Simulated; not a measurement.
# How long does CCSD(T) take for C2H6Br2Si?

C2H6Br2Si (SMILES BrC[SiH2]CBr) has 11 atoms, and is taken here as neutral and with spin multiplicity 1. A run at the CCSD(T)/def2-SVP level (140 basis functions) finished in 80 s, on 2 threads of an Intel Xeon at 2.5 GHz (Skylake/Cascade Lake). Every run below took under five minutes.

Neighbour distances: C–Br 1.97 Å, Si–C 1.89 to 1.90 Å, Si–H 1.49 Å, C–H 1.10 Å. Single points, run with an electronic-structure code. Each run used 2 threads of an Intel Xeon at 2.5 GHz (Skylake/Cascade Lake).
- MP2 (def2-TZVPP, 284 functions; 25 frozen orbitals): 34 s; energy −5514.06848 hartree, correlation energy −1.02470 hartree
- CCSD(T) (def2-SVP, 140 functions; 25 frozen orbitals): 80 s; energy −5513.13194 hartree, correlation energy −0.91336 hartree

No ratio is drawn from the two times, since the runs differ in settings.

Another geometry was used too. Neighbour distances: C–Br 1.95 Å, Si–C 1.91 Å, Si–H 1.46 Å, C–H 1.09 Å. Single point, computed with an electronic-structure code. Settings: def2-SVP (140 functions); no search from other starts. r²SCAN-D4 took 7.2 s on 2 threads of an Intel Xeon at 2.5 GHz (Skylake/Cascade Lake). Result: energy −5516.76680 hartree, HOMO–LUMO gap 5.53 eV.

The CCSD(T)/def2-SVP run was launched with `dft run input.yaml --threads 2 --pin off --max-ram 5220MiB --events-out events.jsonl --progress --plain --runs-dir runs`.

Times are wall-clock times, each measured once on a host shared with other jobs, which makes it rough. The times of the program are those of a development build of December 2026. Unless noted, its times include a search for a lower state from other starts. Results belong to these settings; their convergence is not shown here.
